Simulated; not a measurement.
# What PBE and CCSD(T) cost for AlBH3OCl

AlBH3OCl has 7 atoms, and is taken here as neutral and with spin multiplicity 1. A run at the CCSD(T)/def2-TZVPP level (188 basis functions) took 47 s, on 2 threads of an Arm Neoverse V1. Every run below took under a minute.

Neighbour distances include: B–Cl 1.75 Å, Al–O 1.70 Å, Al–B 2.13 Å, Al–H 1.59 Å. Single points, run with an electronic-structure code. Settings: def2-TZVPP (188 functions). Each one ran with 2 threads of an Arm Neoverse V1.

| Method | Energy (hartree) | Correlation energy (hartree) | HOMO–LUMO gap (eV) | Wall time | Notes |
| --- | --- | --- | --- | --- | --- |
| PBE-D4 | −804.18205 | – | – | 2.1 s |  |
| r²SCAN-D4 | −804.51720 | – | – | 4.1 s |  |
| B3LYP-D4 | −804.68448 | – | – | 2.7 s |  |
| PBE0-D4 | −804.24854 | – | 5.09 | 3.1 s |  |
| ωB97M-V | −804.55313 | – | – | 10 s |  |
| CCSD(T) | −803.50907 | −0.66629 | – | 47 s | 12 frozen orbitals |

With matching settings and hardware, r²SCAN-D4 took about 1.9 times as long as PBE-D4, ωB97M-V about 4.7 times and CCSD(T) about 22 times.

The CCSD(T) run was launched with `dft run in.yaml --threads 2 --pin off --events-out ev --progress --plain --max-ram 4352MiB`.

Each time is the wall time of a single run on a shared host, where other jobs can slow it. The times of the program are those of a development build of December 2026. Unless noted, its times include a search for a lower state from other starts. The results hold for the settings shown, and need not be converged.
